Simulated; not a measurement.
# CH4ClNSi at 11 levels of theory: results, times and hardware

CH4ClNSi has 8 atoms, and is taken here as neutral and with spin multiplicity 1. A run at the CCSD(T)/def2-TZVPP level (202 basis functions) finished in 11 s, on 4 threads of an Intel Xeon 6975P-C (Granite Rapids). Every run below took under a minute.

Neighbour distances include: Si–Cl 2.04 Å, Si–N 1.56 Å, C–N 1.42 Å, Si–H 1.47 Å. The geometry need not be a minimum. Single points, computed with an electronic-structure code. Hardware for each run: 4 threads of an Intel Xeon 6975P-C (Granite Rapids).

| Method | Basis | Energy (hartree) | Correlation energy (hartree) | HOMO–LUMO gap (eV) | Wall time | Notes |
| --- | --- | --- | --- | --- | --- | --- |
| LDA | def2-TZVPP (202 functions) | −841.56326 | – | – | 0.50 s |  |
| PBE-D4 | def2-TZVPP (202 functions) | −844.58239 | – | – | 0.70 s |  |
| B97M-V | def2-TZVPP (202 functions) | −844.82933 | – | – | 2.1 s |  |
| r²SCAN-D4 | def2-TZVPP (202 functions) | −844.92183 | – | – | 1.2 s |  |
| B3LYP-D4 | def2-TZVPP (202 functions) | −845.08131 | – | – | 0.90 s |  |
| PBE0-D4 | def2-TZVPP (202 functions) | −844.64896 | – | 5.78 | 1.1 s |  |
| ωB97M-V | def2-TZVPP (202 functions) | −844.94548 | – | – | 2.2 s |  |
| PBE-QIDH | def2-TZVPP (202 functions) | −844.46019 | – | – | 1.7 s | 12 frozen orbitals |
| MP2 | def2-QZVPP (374 functions) | −843.91253 | −0.74087 | – | 6.0 s | 12 frozen orbitals |
| RPA@PBE | def2-TZVPP (202 functions) | −844.22910 | −1.13607 | – | 1.9 s | 12 frozen orbitals |
| CCSD(T) | def2-TZVPP (202 functions) | −843.90108 | −0.75601 | – | 11 s | 12 frozen orbitals |

With matching settings and hardware, PBE-QIDH/def2-TZVPP took about 0.81 times as long as B97M-V/def2-TZVPP, RPA@PBE/def2-TZVPP about 0.88 times and CCSD(T)/def2-TZVPP about 5.0 times. A ratio under one can come from fewer iterations or a quieter host. No ratio to B97M-V/def2-TZVPP is drawn for B3LYP-D4/def2-TZVPP or MP2/def2-QZVPP, because of different settings or a very short run.

The CCSD(T)/def2-TZVPP run was launched with `dft run in.yaml --threads 4 --pin off --events-out ev --progress --plain --max-ram 9574MiB`.

Times are wall-clock times, each measured once on a host shared with other jobs, which makes it rough. The times of the program are those of a development build of December 2026. Unless noted, its times include a search for a lower state from other starts. Results belong to these settings; their convergence is not shown here.
